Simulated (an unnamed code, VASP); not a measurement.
# What r²SCAN cost for LaB2Sb3

The system is a crystal of composition LaB2Sb3. A relaxation of cell and atoms at the r²SCAN+rVV10 level (6 atoms, 6×6×6 k mesh) needed 33 min in VASP, with 1 MPI rank on an AMD EPYC (Zen 5).

Starting cell: 6 atoms, space group P6/mmm, edges of 6.353, 6.353 and 3.459 Å, angles of 90°, 90° and 120°, 20.15 Å³ per atom. Relaxation of cell and atoms, computed with VASP 6.6.1. Settings: plane waves to 550 eV with PAW (B, La, Sb); a 6×6×6 k mesh; no spin polarisation. r²SCAN+rVV10 took 33 min with 1 MPI rank on an AMD EPYC (Zen 5). Result: relaxed volume 20.68 Å³/atom, no gap.

The time of r²SCAN+rVV10 includes a first relaxation with PBE, which took 4.1 min.

Starting cell: 6 atoms, edges of 6.431, 6.442 and 3.443 Å, angles of 91.3°, 87.6° and 120.3°, 20.52 Å³ per atom. Relaxation of cell and atoms, run with the unnamed code. Settings: plane waves to 420 eV with PAW; a 6×6×6 k mesh; no spin polarisation; PBEsol. Result: relaxed volume 22.05 Å³/atom, gap 0.20 eV.

Each step of the r²SCAN+rVV10 run was launched with `mpirun -np 1 vasp_std > vasp.out`.

Each time is the wall time of a single run on a host shared with other jobs, which makes it rough. The unnamed code was a development build of December 2026. Gaps are read on the k mesh, which can miss the band edges. The results hold for the settings shown, and need not be converged.
